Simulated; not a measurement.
Si3H7OCl at 8 levels of theory: results, times and hardware

Si3H7OCl (SMILES O[SiH2][SiH2][SiH2]Cl) has 12 atoms, and is taken here as neutral and with spin multiplicity 1. A run at the CCSD(T)/def2-TZVPP level (297 basis functions) took 2.3 min, on 4 threads of an Intel Xeon at 2.6 GHz. Every run below took under five minutes.

Neighbour distances include: Si–Cl 2.06 Å, Si–Si 2.34 to 2.35 Å, Si–O 1.65 Å, Si–H 1.48 to 1.49 Å. Single points, run with an electronic-structure code. Each one ran with 4 threads of an Intel Xeon at 2.6 GHz.

Method     Basis                       Energy (hartree)  Correlation energy (hartree)  HOMO–LUMO gap (eV)  Dipole (D)  Wall time  Notes
PBE-D4     def2-TZVPP (297 functions)  −1407.55786       –                             4.60                1.58        2.7 s      also forces
r²SCAN-D4  def2-TZVPP (297 functions)  −1408.13154       –                             5.13                1.61        4.5 s      also forces
PBE0-D4    def2-TZVPP (297 functions)  −1407.68548       –                             6.58                –           3.9 s
ωB97M-V    def2-TZVPP (297 functions)  −1408.14992       –                             10.31               1.59        12 s       also forces
ωB97X-V    def2-TZVPP (297 functions)  −1408.04709       –                             10.82               –           8.5 s
B2PLYP     def2-TZVPP (297 functions)  −1407.72924       –                             –                   –           6.0 s      21 frozen orbitals
MP2        def2-QZVPP (547 functions)  −1406.32210       −0.86782                      –                   –           24 s       21 frozen orbitals
CCSD(T)    def2-TZVPP (297 functions)  −1406.31564       −0.90498                      –                   –           2.3 min    21 frozen orbitals

With matching settings and hardware, r²SCAN-D4/def2-TZVPP took about 1.7 times as long as PBE-D4/def2-TZVPP, and ωB97M-V/def2-TZVPP about 4.4 times. No ratio to PBE-D4/def2-TZVPP is drawn for the other higher levels, since the runs differ in settings.

The CCSD(T)/def2-TZVPP run was launched with:
    dft run in.yaml --threads 4 --pin off --events-out ev --progress --plain --max-ram 10444MiB

Each time is the wall time of a single run on a host shared with other jobs, which makes it rough. The program was a development build of December 2026, and later builds may differ in speed. Unless noted, its times include a search for a lower state from other starts. The results hold for the settings shown, and need not be converged.
